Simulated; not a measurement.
# C2H6BCl2N at 11 levels of theory: results, times and hardware

C2H6BCl2N (SMILES CN(C)B(Cl)Cl) has 12 atoms, and is taken here as neutral and with spin multiplicity 1. A run at the CCSD(T)/def2-TZVPP level (292 basis functions) finished in 7.0 min, on 4 threads of an Arm Neoverse V2. Every run below took under ten minutes.

Neighbour distances: B–Cl 1.77 Å, C–N 1.45 Å, B–N 1.39 Å, C–H 1.09 to 1.10 Å. Single points, computed with an electronic-structure code. Each one ran with 4 threads of an Arm Neoverse V2.

| Method | Basis | Energy (hartree) | Correlation energy (hartree) | HOMO–LUMO gap (eV) | Dipole (D) | Wall time | Notes |
| --- | --- | --- | --- | --- | --- | --- | --- |
| LDA | def2-TZVPP (292 functions) | −1075.59464 | – | 5.42 | – | 2.1 s |  |
| BLYP-D4 | def2-TZVPP (292 functions) | −1079.97551 | – | 5.56 | – | 3.5 s |  |
| B97M-V | def2-TZVPP (292 functions) | −1079.80666 | – | 6.28 | – | 15 s |  |
| r²SCAN-D4 | def2-TZVPP (292 functions) | −1079.88481 | – | 6.08 | 3.11 | 8.0 s | also forces |
| BHLYP-D4 | def2-TZVPP (292 functions) | −1079.95679 | – | 10.04 | – | 5.5 s |  |
| HSE06-D4 | def2-TZVPP (292 functions) | −1079.52515 | – | 6.98 | – | 6.0 s |  |
| PBE0-D4 | def2-TZVPP (292 functions) | −1079.55073 | – | 7.76 | – | 5.5 s |  |
| PBE-QIDH | def2-TZVPP (292 functions) | −1079.35514 | – | – | – | 10 s | 14 frozen orbitals |
| MP2 | def2-QZVPP (548 functions) | −1078.72355 | −1.12076 | – | – | 41 s | 14 frozen orbitals |
| RPA@PBE | def2-TZVPP (292 functions) | −1079.20962 | −1.70317 | – | – | 9.0 s | 14 frozen orbitals |
| CCSD(T) | def2-TZVPP (292 functions) | −1078.71461 | −1.14443 | – | – | 7.0 min | 14 frozen orbitals |

At the same numerical settings on the same kind of machine, PBE-QIDH/def2-TZVPP took about 4.9 times as long as LDA/def2-TZVPP, RPA@PBE/def2-TZVPP about 4.4 times and CCSD(T)/def2-TZVPP about 200 times. No ratio to LDA/def2-TZVPP is drawn for r²SCAN-D4/def2-TZVPP or MP2/def2-QZVPP, since the runs differ in settings.

The CCSD(T)/def2-TZVPP run was launched with `dft run in.yaml --threads 4 --pin off --events-out ev --progress --plain --max-ram 11315MiB`.

Times are wall-clock times, each measured once on a shared host, where other jobs can slow it. The times of the program are those of a development build of December 2026. Unless noted, its times include a search for a lower state from other starts. The results hold for the settings shown, and need not be converged.
